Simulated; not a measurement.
CH5AlO3: results and run times by method

CH5AlO3 has 10 atoms, and is taken here as neutral and with spin multiplicity 1. A run at the CCSD(T)/def2-TZVPP level (236 basis functions) finished in 1.8 min, on 4 threads of an Arm Neoverse V1.

Neighbour distances include: Al–O 1.81 to 1.95 Å, Al–C 2.40 Å, C–O 1.33 to 1.54 Å, Al–H 1.58 to 1.59 Å. Single points, run with an electronic-structure code. Hardware for each run: 4 threads of an Arm Neoverse V1.

Method     Basis                       Energy (hartree)  Correlation energy (hartree)  HOMO–LUMO gap (eV)  Dipole (D)  Wall time  Notes
PBE-D4     def2-TZVPP (236 functions)  −508.97600        –                             5.47                2.42        2.2 s      also forces
r²SCAN-D4  def2-TZVPP (236 functions)  −509.24267        –                             6.28                2.47        4.1 s      also forces
PBE0-D4    def2-TZVPP (236 functions)  −509.00162        –                             7.63                –           2.4 s
ωB97M-V    def2-TZVPP (236 functions)  −509.29935        –                             11.37               2.48        9.5 s      also forces
ωB97X-V    def2-TZVPP (236 functions)  −509.27345        –                             11.95               –           6.5 s
B2PLYP     def2-TZVPP (236 functions)  −509.10307        –                             –                   –           4.4 s      9 frozen orbitals
MP2        def2-QZVPP (448 functions)  −508.53404        −1.04168                      –                   –           18 s       9 frozen orbitals
CCSD(T)    def2-TZVPP (236 functions)  −508.49843        −1.02586                      –                   –           1.8 min    9 frozen orbitals

With matching settings and hardware, r²SCAN-D4/def2-TZVPP took about 1.9 times as long as PBE-D4/def2-TZVPP, and ωB97M-V/def2-TZVPP about 4.4 times. No ratio to PBE-D4/def2-TZVPP is drawn for the other higher levels, since the runs differ in settings.

The CCSD(T)/def2-TZVPP run was launched with:
    dft run in.yaml --threads 4 --pin off --events-out ev --progress --plain --max-ram 10444MiB

Each time is the wall time of a single run on a shared host, where other jobs can slow it. The program was a development build of December 2026, and later builds may differ in speed. Unless noted, its times include a search for a lower state from other starts. The results hold for the settings shown, and need not be converged.
